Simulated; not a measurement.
# Timings for NH3TeS: PBE, CCSD(T) and more

NH3TeS has 6 atoms, and is taken here as neutral and with spin multiplicity 1. A run at the CCSD(T)/def2-TZVPP level (165 basis functions) took 55 s, on 2 threads of an Arm Neoverse V1. Every run below took under a minute.

Neighbour distances: Te–S 2.40 Å, N–S 1.67 Å, Te–H 1.67 Å, N–H 1.01 Å. Single points, computed with an electronic-structure code. Settings: def2-TZVPP (165 functions); core potential. Each one ran with 2 threads of an Arm Neoverse V1.
- PBE-D4: 1.9 s; energy −722.57524 hartree
- r²SCAN-D4: 4.1 s; energy −722.85717 hartree
- B3LYP-D4: 2.6 s; energy −722.92708 hartree
- PBE0-D4: 2.7 s; energy −722.62236 hartree, HOMO–LUMO gap 5.16 eV
- ωB97M-V: 8.0 s; energy −722.73175 hartree
- CCSD(T) (10 frozen orbitals): 55 s; energy −721.64451 hartree, correlation energy −0.88893 hartree

With matching settings and hardware, r²SCAN-D4 took about 2.2 times as long as PBE-D4, ωB97M-V about 4.3 times and CCSD(T) about 29 times.

The CCSD(T) run was launched with `dft run in.yaml --threads 2 --pin off --events-out ev --progress --plain --max-ram 4352MiB`.

Times are wall-clock times, each measured once on a host shared with other jobs, which makes it rough. The program was a development build of December 2026, and later builds may differ in speed. Unless noted, its times include a search for a lower state from other starts. Results belong to these settings; their convergence is not shown here.
